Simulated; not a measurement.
# Si128C129: results and run times by method

The system is a supercell of composition Si128C129 with a charge of −1 per cell. A run at the HSE06 level (257 atoms, 1×1×1 shifted k mesh) took 8.7 min, on one NVIDIA GB300 GPU and 8 threads of an Arm Neoverse V2. Every run below took under ten minutes.

Cell: 257 atoms, edges of 12.312, 10.663 and 20.152 Å, angles of 90°, 10.29 Å³ per atom. Single point with forces, populations and analysis of states, run with an electronic-structure code. Settings: plane waves to 420 eV with PAW; a 1×1×1 shifted k mesh; spin-polarised; symmetry off. HSE06 took 8.7 min on one NVIDIA GB300 GPU and 8 threads of an Arm Neoverse V2. Result: largest force 0.530 eV/Å.

At one k point in this cell, the results of HSE06 may be off. The forces show that the atoms are well away from equilibrium.

Starting cell: 257 atoms, edges of 12.312, 10.663 and 20.152 Å, angles of 90°, 10.29 Å³ per atom. Its atoms' positions may differ from those above. Relaxation of the atoms, computed with an electronic-structure code. Further output: populations. Settings: plane waves to 420 eV with PAW; a 1×1×1 shifted k mesh; spin-polarised; symmetry off. PBEsol took 95 s on one NVIDIA GB300 GPU and 8 threads of an Arm Neoverse V2. Result: gap 0.64 eV, net moment 1.00 μB.

The HSE06 run was launched with `dft run in.yaml --threads 8 --pin off --max-ram 118750MiB --runs-dir r --events-out ev --progress --plain --backend cuda --devices 0,`.

Times are wall-clock times, each measured once on a shared host, where other jobs can slow it. Other jobs may have used the GPU too. The times of the program are those of a development build of December 2026. With spin, its times can include a search for a lower state. Gaps lie between the cell's highest filled and lowest empty level on the k mesh. Results belong to these settings; their convergence is not shown here.
